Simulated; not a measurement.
# C9H10O2Ru at 6 levels of theory: results, times and hardware

C9H10O2Ru has 22 atoms, and is taken here with a charge of −1 and with spin multiplicity 2. A run at the B3LYP-D4/def2-TZVP level (441 basis functions) took 13 s, on one NVIDIA H100 GPU and 2 threads of an AMD EPYC 7R13 (Zen 3), building on an earlier run. Every run below took under a minute.

Neighbour distances: Ru–C 1.85 to 2.31 Å, C–O 1.17 Å, C–C 1.43 to 1.52 Å, C–H 1.10 to 1.11 Å. Single points, run with an electronic-structure code. Settings: def2-TZVP (441 functions); unrestricted; no search from other starts; density fitting; core potential. Hardware for each run: one NVIDIA H100 GPU and 2 threads of an AMD EPYC 7R13 (Zen 3).

| Method | Energy (hartree) | Wall time | Notes |
| --- | --- | --- | --- |
| PBE-D4 | −594.06318 | 13 s | started from an earlier run |
| r²SCAN-D4 | −594.38360 | 14 s | started from an earlier run |
| HF | −590.59086 | 10 s | started from an earlier run |
| B3LYP-D4 | −594.65891 | 13 s | started from an earlier run |
| HSE06-D4 | −593.98817 | 16 s | started from an earlier run |
| PBE0-D4 | −594.01600 | 13 s |  |

No ratio to PBE-D4 is drawn for the higher levels, because of different settings or a start from an earlier run. The highest filled level lies above zero in at least one run, where the extra charge is then held only by the finite basis.

The B3LYP-D4 run was launched with `dft run in.yaml --threads 2 --pin off --events-out ev --progress --plain --max-ram 32768MiB --backend cuda --devices 0, --max-vram 18GiB`.

Each time is the wall time of a single run on a shared host, where other jobs can slow it. Other jobs may have used the GPU too. The program was a development build of December 2026, and later builds may differ in speed. Results belong to these settings; their convergence is not shown here.
